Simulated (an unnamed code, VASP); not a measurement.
# What PBE and PBE0 cost for LiRh

The system is a crystal of composition LiRh. A relaxation of cell and atoms at the PBE0 level (2 atoms, 6×6×3 k mesh) took 88 min in VASP, with 1 MPI rank on an Intel Xeon Platinum 8375C (Ice Lake).

Starting cell: 2 atoms, space group P-6m2, edges of 2.652, 2.652 and 4.327 Å, angles of 90°, 90° and 120°, 13.18 Å³ per atom. Relaxations of cell and atoms, run with VASP 6.6.1. Settings: no spin polarisation.

| Method | Basis | k mesh | Relaxed volume (Å³/atom) | Gap (eV) | Wall time | Hardware |
| --- | --- | --- | --- | --- | --- | --- |
| PBE | PAW (Li_sv, Rh_pv), 600 eV | 11×11×6 | 13.40 | none | 2.7 min | 1 MPI rank, Intel Xeon Platinum 8375C (Ice Lake) |
| revTPSS | PAW (Li_sv, Rh_pv), 600 eV | 11×11×6 | 12.96 | none | 13 min | 1 MPI rank, Intel Xeon Platinum 8488C (Sapphire Rapids) |
| r²SCAN | PAW (Li_sv, Rh_pv), 600 eV | 11×11×6 | 13.11 | none | 3.1 min | 1 MPI rank, Intel Xeon Platinum 8488C (Sapphire Rapids) |
| PBE0 | PAW (Li_sv, Rh_pv), 750 eV | 6×6×3 | 12.84 | none | 88 min | 1 MPI rank, Intel Xeon Platinum 8375C (Ice Lake) |

No ratio to PBE is drawn for revTPSS, r²SCAN or PBE0, since the runs differ in hardware or settings. The cell relaxes to 13.11 Å³ per atom with r²SCAN, against 13.40 with PBE. The time of PBE0 includes a first relaxation with PBE, which took 22 s.

The cell is the same as at the start above. Single points with forces and stress, computed with the unnamed code. Settings: no spin polarisation.

| Method | Basis | k mesh | Gap (eV) | Pressure (GPa) | Notes |
| --- | --- | --- | --- | --- | --- |
| PBE | all-electron LAPW | 6×6×3 | none | 1.6 |  |
| r²SCAN | PAW, 500 eV | 11×11×6 | none | −1.0 | also bands on a path, fields on a grid and band characters |
| HF | PAW, 420 eV | 6×6×3 | none | −0.5 | also fields on a grid |
| B3LYP | PAW, 420 eV | 6×6×3 | none | 1.9 |  |

No ratio to PBE is drawn for r²SCAN or B3LYP, since the runs differ in hardware and settings.

Each step of the PBE0 run was launched with `mpirun -np 1 vasp_std > vasp.out`.

Each time is the wall time of a single run on a host shared with other jobs, which makes it rough. The unnamed code was a development build of December 2026. The 6×6×3 mesh is coarse, and a denser one would cost more. Results belong to these settings; their convergence is not shown here.
